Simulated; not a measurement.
# GeSe2: results and run times by method

GeSe2 has 3 atoms, and is taken here as neutral and with spin multiplicity 1. A run at the CCSD(T)/def2-TZVPP level (144 basis functions) took 9.0 s, on 4 threads of an Arm Neoverse V2, building on an earlier run. Every run below took under ten seconds.

Neighbour distances: Se–Se 2.43 Å, Ge–Se 2.35 Å. Single points, run with an electronic-structure code. Settings: no search from other starts. Hardware for each run: 4 threads of an Arm Neoverse V2.

| Method | Basis | Energy (hartree) | Correlation energy (hartree) | HOMO–LUMO gap (eV) | Dipole (D) | Wall time | Notes |
| --- | --- | --- | --- | --- | --- | --- | --- |
| PBE-D4 | def2-TZVP (144 functions) | −6879.15598 | – | 1.64 | – | 1.0 s | started from an earlier run |
| r²SCAN-D4 | def2-TZVP (144 functions) | −6880.14325 | – | 1.90 | 1.72 | 2.9 s | started from an earlier run; also forces |
| HF | 6-31G (81 functions) | −6874.01193 | – | 8.35 | – | 0.55 s |  |
| PBE0-D4 | def2-TZVP (144 functions) | −6879.35068 | – | 3.36 | – | 1.9 s | started from an earlier run |
| r²SCAN0-D4 | def2-TZVP (144 functions) | −6880.10509 | – | 3.52 | – | 3.3 s | started from an earlier run |
| ωB97X-V | def2-TZVP (144 functions) | −6879.52766 | – | 7.48 | – | 4.2 s | started from an earlier run |
| B2PLYP | def2-TZVP (144 functions) | −6879.05168 | – | – | – | 3.0 s | 27 frozen orbitals; started from an earlier run |
| MP2 | def2-TZVP (144 functions) | −6875.86591 | −0.75569 | – | – | 1.8 s | 27 frozen orbitals; started from an earlier run |
| RPA@PBE | def2-TZVP (144 functions) | −6876.16450 | −1.11653 | – | – | 2.0 s | 27 frozen orbitals; started from an earlier run |
| CCSD(T) | def2-TZVPP (144 functions) | −6875.90044 | −0.79022 | – | – | 9.0 s | 27 frozen orbitals; started from an earlier run |

No ratio to PBE-D4/def2-TZVP is drawn for the higher levels, because of different settings or a start from an earlier run.

The CCSD(T)/def2-TZVPP run was launched with `dft run in.yaml --threads 4 --pin off --events-out ev --progress --plain --max-ram 3916MiB`.

Times are wall-clock times, each measured once on a shared host, where other jobs can slow it. The times of the program are those of a development build of December 2026. Results belong to these settings; their convergence is not shown here.
